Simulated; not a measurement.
# The cost of calculations on C2H7MgNO

C2H7MgNO (SMILES C[N](C)[Mg][OH]) has 12 atoms, and is taken here as neutral and with spin multiplicity 3, which need not be its ground state. A run at the CCSD(T)/cc-pVDZ level (109 basis functions) took 8.7 min, on 1 thread of an Arm Neoverse V1. Every run below took under ten minutes.

Neighbour distances include: Mg–O 1.77 Å, Mg–N 1.89 Å, C–N 1.44 Å, O–H 0.95 Å. Single points, computed with an electronic-structure code. Settings: unrestricted. Each run used 1 thread of an Arm Neoverse V1.

| Method | Basis | Energy (hartree) | Correlation energy (hartree) | Wall time | Notes |
| --- | --- | --- | --- | --- | --- |
| BLYP | cc-pVDZ (109 functions) | −410.32670 | – | 60 s |  |
| PBE | cc-pVDZ (109 functions) | −410.02254 | – | 61 s |  |
| r²SCAN | cc-pVDZ (109 functions) | −410.26723 | – | 61 s |  |
| HF | cc-pVDZ (109 functions) | −408.68234 | – | 29 s |  |
| B3LYP | 6-31G* (93 functions) | −410.40084 | – | 31 s |  |
| PBE0 | cc-pVDZ (109 functions) | −410.05824 | – | 39 s |  |
| MP2 | cc-pVDZ (109 functions) | −409.33566 | −0.65333 | 21 s | 5 frozen orbitals |
| CCSD(T) | cc-pVDZ (109 functions) | −409.40789 | −0.72555 | 8.7 min | 5 frozen orbitals |

No ratio to PBE/cc-pVDZ is drawn for the higher levels, because of different settings or searches for a lower state. MP2/cc-pVDZ gives 90 % of the correlation energy of CCSD(T)/cc-pVDZ.

The CCSD(T)/cc-pVDZ run was launched with `dft run job.yaml --threads 1 --pin off --max-ram 2610MiB --events-out events.jsonl --progress --plain --runs-dir runs`.

Each time is the wall time of a single run on a shared host, where other jobs can slow it. The times of the program are those of a development build of December 2026. Unless noted, its times include a search for a lower state from other starts. Results belong to these settings; their convergence is not shown here.
